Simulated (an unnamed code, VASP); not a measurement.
The cost of calculations on Cs2BaAgF6

The system is a crystal of composition Cs2BaAgF6. A relaxation of cell and atoms at the r²SCAN level (10 atoms, 6×6×6 k mesh) finished in 2.1 min in the unnamed code, on 2 threads of an Arm Neoverse V1, building on an earlier run.

Starting cell: 10 atoms, space group Fm-3m, edges of 6.592 Å, angles of 60°, 20.25 Å³ per atom. Relaxation of cell and atoms, run with the unnamed code. Further output: DOS, Bader charges, populations and fields on a grid. Settings: plane waves to 500 eV with PAW; a 6×6×6 k mesh; no spin polarisation; started from an earlier run. r²SCAN took 2.1 min on 2 threads of an Arm Neoverse V1. Result: relaxed volume 21.21 Å³/atom, no gap.

Another cell: 10 atoms, space group Fm-3m, edges of 6.791 Å, angles of 60°, 22.15 Å³ per atom. Single point with forces, stress and fields on a grid, run with VASP 6.6.1. Settings: plane waves to 600 eV with PAW (Ag, Ba_sv, Cs_sv, F); a 7×7×7 k mesh; no spin polarisation; PBE with 1 MPI rank on an AMD EPYC (Zen 5). Result: no gap, pressure 0.3 GPa, largest force 0.127 eV/Å.

The r²SCAN run was launched with:
    dft run input.yaml --threads 2 --pin off --max-ram 2560MiB --backend cpu --events-out ev --progress --plain --runs-dir out

Times are wall-clock times, each measured once on a shared host, where other jobs can slow it. The times of the unnamed code are those of a development build of December 2026. Results belong to these settings; their convergence is not shown here.
